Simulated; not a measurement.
# HfH6O4 at 2 levels of theory: results, times and hardware

HfH6O4 has 11 atoms, and is taken here as neutral and with spin multiplicity 1. A geometry optimisation at the PBE0-D4/def2-SVP level (118 basis functions) finished in 36 s, on 4 threads of an Arm Neoverse V1.

Neighbour distances at the start: Hf–O 1.93 to 2.02 Å, O–H 0.95 to 0.96 Å, H–H 0.72 Å. No bond of normal length joins HfH4O4 and H2, which come within 2.22 Å. Geometry optimisation, computed with an electronic-structure code. Settings: def2-SVP (118 functions); core potential. PBE0-D4 took 36 s on 4 threads of an Arm Neoverse V1. Result: energy −352.18274 hartree, dipole 0.27 D.

Neighbour distances at the start: Hf–O 1.94 to 2.30 Å, O–H 0.97 to 0.98 Å, H–H 0.71 Å. No bond of normal length joins HfH4O4 and H2, which come within 2.27 Å. Geometry optimisation, computed with an electronic-structure code. Settings: def2-SVP (118 functions); core potential. BLYP took 59 s on 2 threads of an Arm Neoverse V1. Result: energy −352.44484 hartree, dipole 0.43 D.

The PBE0-D4 run was launched with `dft run input.yaml --threads 4 --pin off --max-ram 5120MiB --backend cpu --events-out ev --progress --plain --runs-dir out`.

Times are wall-clock times, each measured once on a host shared with other jobs, which makes it rough. The times of the program are those of a development build of December 2026. Unless noted, its times include a search for a lower state from other starts. Results belong to these settings; their convergence is not shown here.
